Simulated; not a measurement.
Ge3F8: results and run times by method

Ge3F8 has 11 atoms, and is taken here with a charge of +1 and with spin multiplicity 2. A run at the PBE0-D4/def2-TZVP level (392 basis functions) finished in 26 s, on 4 threads of an Intel Xeon Platinum 8488C (Sapphire Rapids).

Neighbour distances: Ge–F 1.72 to 2.11 Å. No bond of normal length joins Ge2F4 and GeF4, which come within 2.33 Å. Single points, run with an electronic-structure code. Settings: def2-TZVP (392 functions); unrestricted; no search from other starts. Each one ran with 4 threads of an Intel Xeon Platinum 8488C (Sapphire Rapids).

Method     Energy (hartree)  Wall time  Notes
PBE-D4     −7028.41984       11 s       started from an earlier run
r²SCAN-D4  −7029.73675       20 s       started from an earlier run
PBE0-D4    −7028.52709       26 s

No ratio to PBE-D4 is drawn for r²SCAN-D4 or PBE0-D4, because of different settings or a start from an earlier run.

The PBE0-D4 run was launched with:
    dft run in.yaml --threads 4 --pin off --events-out ev --progress --plain --max-ram 6963MiB

Each time is the wall time of a single run on a host shared with other jobs, which makes it rough. The program was a development build of December 2026, and later builds may differ in speed. Results belong to these settings; their convergence is not shown here.
